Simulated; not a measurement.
# SnSiH2SF at 2 levels of theory: results, times and hardware

SnSiH2SF (SMILES F[Si]1=[SH][SnH]1) has 6 atoms, and is taken here as neutral and with spin multiplicity 2. A run at the r²SCAN-D4/def2-SVP level (86 basis functions) finished in 3.3 s, on 2 threads of an Arm Neoverse V1. Every run below took under ten seconds.

Neighbour distances include: Sn–S 2.64 Å, Sn–Si 2.63 Å, Si–S 2.43 Å, Si–F 1.64 Å. Single points, run with an electronic-structure code. Settings: unrestricted. Hardware for each run: 2 threads of an Arm Neoverse V1.

| Method | Basis | Energy (hartree) | Wall time | Notes |
| --- | --- | --- | --- | --- |
| r²SCAN-D4 | def2-SVP (86 functions) | −1002.76271 | 3.3 s | no search from other starts; core potential |
| HF | STO-3G (52 functions) | −6741.25252 | 0.74 s |  |

No cost ratio is given, since the runs differ in settings.

The r²SCAN-D4/def2-SVP run was launched with `dft run input.yaml --threads 2 --pin off --max-ram 4350MiB --events-out events.jsonl --progress --plain --runs-dir runs`.

Each time is the wall time of a single run on a shared host, where other jobs can slow it. The times of the program are those of a development build of December 2026. Unless noted, its times include a search for a lower state from other starts. Results belong to these settings; their convergence is not shown here.
